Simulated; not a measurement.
# Timings for SnSi2H3O: HF and r²SCAN

SnSi2H3O (SMILES O1[Si]=[SnH][SiH2]1) has 7 atoms, and is taken here as neutral and with spin multiplicity 2. A run at the r²SCAN-D4/def2-SVP level (91 basis functions) took 4.8 s, on 2 threads of an Intel Xeon Platinum 8259CL (Cascade Lake). Every run below took under ten seconds.

Neighbour distances: Sn–Si 2.61 to 2.71 Å, Si–O 1.58 to 1.73 Å, Sn–H 1.81 Å, Si–H 1.46 to 1.47 Å. Single points, computed with an electronic-structure code. Settings: unrestricted. Each run used 2 threads of an Intel Xeon Platinum 8259CL (Cascade Lake).

| Method | Basis | Energy (hartree) | Wall time | Notes |
| --- | --- | --- | --- | --- |
| r²SCAN-D4 | def2-SVP (91 functions) | −870.05543 | 4.8 s | no search from other starts; core potential |
| HF | STO-3G (53 functions) | −6610.06177 | 2.6 s |  |

No ratio is drawn from the two times, since the runs differ in settings.

The r²SCAN-D4/def2-SVP run was launched with `dft run input.yaml --threads 2 --pin off --max-ram 4350MiB --events-out events.jsonl --progress --plain --runs-dir runs`.

Times are wall-clock times, each measured once on a host shared with other jobs, which makes it rough. The program was a development build of December 2026, and later builds may differ in speed. Unless noted, its times include a search for a lower state from other starts. The results hold for the settings shown, and need not be converged.
